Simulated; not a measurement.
# Timings for C2H6FNSi: BLYP, CCSD(T) and more

C2H6FNSi (SMILES C=NC(F)[SiH3]) has 11 atoms, and is taken here as neutral and with spin multiplicity 1. A run at the CCSD(T)/def2-TZVPP level (250 basis functions) needed 2.8 min, on 4 threads of an Arm Neoverse V1. Every run below took under five minutes.

Neighbour distances include: Si–C 1.92 Å, C–F 1.40 Å, C–N 1.26 to 1.40 Å, Si–H 1.48 Å. Single points, run with an electronic-structure code. Hardware for each run: 4 threads of an Arm Neoverse V1.

| Method | Basis | Energy (hartree) | Correlation energy (hartree) | HOMO–LUMO gap (eV) | Dipole (D) | Wall time | Notes |
| --- | --- | --- | --- | --- | --- | --- | --- |
| BLYP-D4 | def2-TZVPP (250 functions) | −523.92781 | – | 4.77 | – | 2.1 s |  |
| revPBE-D4 | def2-TZVPP (250 functions) | −523.86491 | – | 4.77 | – | 2.1 s |  |
| B97M-V | def2-TZVPP (250 functions) | −523.85324 | – | 5.52 | – | 10 s |  |
| r²SCAN-D4 | def2-TZVPP (250 functions) | −523.82734 | – | 5.28 | 0.32 | 4.6 s | also forces |
| HSE06-D4 | def2-TZVPP (250 functions) | −523.58094 | – | 6.53 | – | 3.1 s |  |
| PBE0-D4 | def2-TZVPP (250 functions) | −523.59956 | – | 7.33 | – | 2.8 s |  |
| r²SCANh-D4 | def2-TZVPP (250 functions) | −523.81265 | – | 6.24 | – | 4.7 s |  |
| PBE-QIDH | def2-TZVPP (250 functions) | −523.47344 | – | – | – | 6.0 s | 9 frozen orbitals |
| MP2 | def2-QZVPP (478 functions) | −523.10697 | −0.97137 | – | – | 23 s | 9 frozen orbitals |
| RPA@PBE | def2-TZVPP (250 functions) | −523.53351 | −1.48339 | – | – | 5.5 s | 9 frozen orbitals |
| CCSD(T) | def2-TZVPP (250 functions) | −523.09724 | −0.98101 | – | – | 2.8 min | 9 frozen orbitals |

At the same numerical settings on the same kind of machine, PBE-QIDH/def2-TZVPP took about 2.9 times as long as BLYP-D4/def2-TZVPP, RPA@PBE/def2-TZVPP about 2.7 times and CCSD(T)/def2-TZVPP about 80 times. No ratio to BLYP-D4/def2-TZVPP is drawn for r²SCAN-D4/def2-TZVPP or MP2/def2-QZVPP, since the runs differ in settings.

The CCSD(T)/def2-TZVPP run was launched with `dft run in.yaml --threads 4 --pin off --events-out ev --progress --plain --max-ram 10444MiB`.

Times are wall-clock times, each measured once on a host shared with other jobs, which makes it rough. The program was a development build of December 2026, and later builds may differ in speed. Unless noted, its times include a search for a lower state from other starts. The results hold for the settings shown, and need not be converged.
